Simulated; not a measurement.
# How long does r²SCAN take for Mg2NiTe3?

The system is a crystal of composition Mg2NiTe3. A run at the r²SCAN level (12 atoms, 12×12×2 k mesh) finished in 16 min, on 4 threads of an Intel Xeon at 2.7 GHz.

Cell: 12 atoms, space group P6_3mc, edges of 4.426, 4.426 and 21.777 Å, angles of 90°, 90° and 120°, 30.78 Å³ per atom. Single points with forces, stress, bands on a path, DOS, populations and fields on a grid, computed with an electronic-structure code. Settings: a 12×12×2 k mesh; spin-polarised. Each one ran with 4 threads of an Intel Xeon at 2.7 GHz.
- PBE (plane waves to 420 eV with PAW; started from an earlier run): 7.4 min; no gap, pressure 0.0 GPa, largest force 0.009 eV/Å, net moment 2.50 μB
- r²SCAN (plane waves to 500 eV with PAW): 16 min; no gap, pressure −0.4 GPa, largest force 0.271 eV/Å, net moment 3.23 μB

No cost ratio is given, since the runs differ in settings.

The r²SCAN run was launched with `dft run input.yaml --threads 4 --pin off --max-ram 8192MiB --backend cpu --events-out ev --progress --plain --runs-dir out`.

Each time is the wall time of a single run on a host shared with other jobs, which makes it rough. The times of the program are those of a development build of December 2026. With spin, its times can include a search for a lower state. Some runs may not have reached the lowest state. Results belong to these settings; their convergence is not shown here.
